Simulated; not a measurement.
How long does HSE06 take for Cs2WCl6?

The system is a crystal of composition Cs2WCl6. A run at the HSE06 level (9 atoms, 4×4×4 k mesh) needed 72 s, on one NVIDIA H100 GPU and 2 threads of an AMD EPYC 7R13 (Zen 3). Every run below took under five minutes.

Cell: 9 atoms, space group Fm-3m, edges of 7.285 Å, angles of 60°, 30.37 Å³ per atom. Single points with forces, stress and bands on a path, run with an electronic-structure code. Settings: a 4×4×4 k mesh; no spin polarisation.

Method  Basis        Gap (eV)  Pressure (GPa)  Largest force (eV/Å)  Wall time  Hardware
PBE     PAW, 420 eV  none      1.1             0.105                 7.2 s      2 threads, Arm Neoverse V1
r²SCAN  PAW, 500 eV  none      0.0             0.001                 10 s       2 threads, AMD EPYC 7R13 (Zen 3)
HSE06   PAW, 420 eV  none      0.0             0.189                 72 s       1 × NVIDIA H100 + 2 threads, AMD EPYC 7R13 (Zen 3)

No ratio to PBE is drawn for r²SCAN or HSE06, since the runs differ in hardware or settings.

Starting cell: 9 atoms, space group Fm-3m, edges of 7.460 Å, angles of 60°, 32.62 Å³ per atom. Relaxation of cell and atoms, run with an electronic-structure code. Further output: fields on a grid. Settings: plane waves to 500 eV with PAW; a 4×4×4 k mesh; no spin polarisation. r²SCAN took 41 s on 2 threads of an AMD EPYC 7R13 (Zen 3). Result: relaxed volume 30.37 Å³/atom, no gap.

The r²SCAN (relaxation) run was launched with:
    dft run input.yaml --threads 2 --pin off --max-ram 20275MiB --backend cpu --events-out ev --progress --plain --runs-dir out

Times are wall-clock times, each measured once on a host shared with other jobs, which makes it rough. Other jobs may have used the GPU too. The program was a development build of December 2026, and later builds may differ in speed. Results belong to these settings; their convergence is not shown here.
